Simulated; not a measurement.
# Be2Cd4Te: results and run times by method

The system is a crystal of composition Be2Cd4Te. A run at the r²SCAN level (7 atoms, 6×6×6 k mesh) took 32 s, on 1 thread of an Intel Xeon at 2.7 GHz. Every run below took under a minute.

Cell: 7 atoms, space group I4/mmm, edges of 6.163 Å, angles of 106°, 106° and 116.7°, 25.44 Å³ per atom. Single points with forces and stress, run with an electronic-structure code. Settings: no spin polarisation. Hardware for each run: 1 thread of an Intel Xeon at 2.7 GHz.

| Method | Basis | k mesh | Gap (eV) | Pressure (GPa) | Largest force (eV/Å) | Wall time |
| --- | --- | --- | --- | --- | --- | --- |
| PBE | PAW, 420 eV | 4×4×4 | none | 0.0 | 0.004 | 7.5 s |
| r²SCAN | PAW, 500 eV | 6×6×6 | none | −0.9 | 0.095 | 32 s |

No cost ratio is given, since the runs differ in settings.

The r²SCAN run was launched with `dft run input.yaml --threads 1 --pin off --max-ram 2560MiB --backend cpu --events-out ev --progress --plain --runs-dir out`.

Each time is the wall time of a single run on a host shared with other jobs, which makes it rough. The program was a development build of December 2026, and later builds may differ in speed. Results belong to these settings; their convergence is not shown here.
